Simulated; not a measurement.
# YPb3: results and run times by method

The system is a crystal of composition YPb3. A relaxation of cell and atoms at the r²SCAN level (8 atoms, 6×6×6 k mesh) needed 2.3 min, on 1 thread of a virtual AMD Turin (Zen 5).

Starting cell: 8 atoms, space group Pm-3n, edges of 6.115 Å, angles of 90°, 28.58 Å³ per atom. Relaxations of cell and atoms, computed with an electronic-structure code. Settings: a 6×6×6 k mesh; no spin polarisation.

| Method | Basis | Relaxed volume (Å³/atom) | Gap (eV) | Wall time | Hardware |
| --- | --- | --- | --- | --- | --- |
| PBE | PAW, 420 eV | 30.13 | none | 89 s | 1 thread, Intel Xeon Platinum 8375C (Ice Lake) |
| r²SCAN | PAW, 500 eV | 29.46 | none | 2.3 min | 1 thread, virtual AMD Turin (Zen 5) |

No ratio is drawn from the two times, since the runs differ in hardware and settings.

The r²SCAN run was launched with `dft run input.yaml --threads 1 --pin off --max-ram 3072MiB --backend cpu --events-out ev --progress --plain --runs-dir out`.

Times are wall-clock times, each measured once on a shared host, where other jobs can slow it. The program was a development build of December 2026, and later builds may differ in speed. The results hold for the settings shown, and need not be converged.
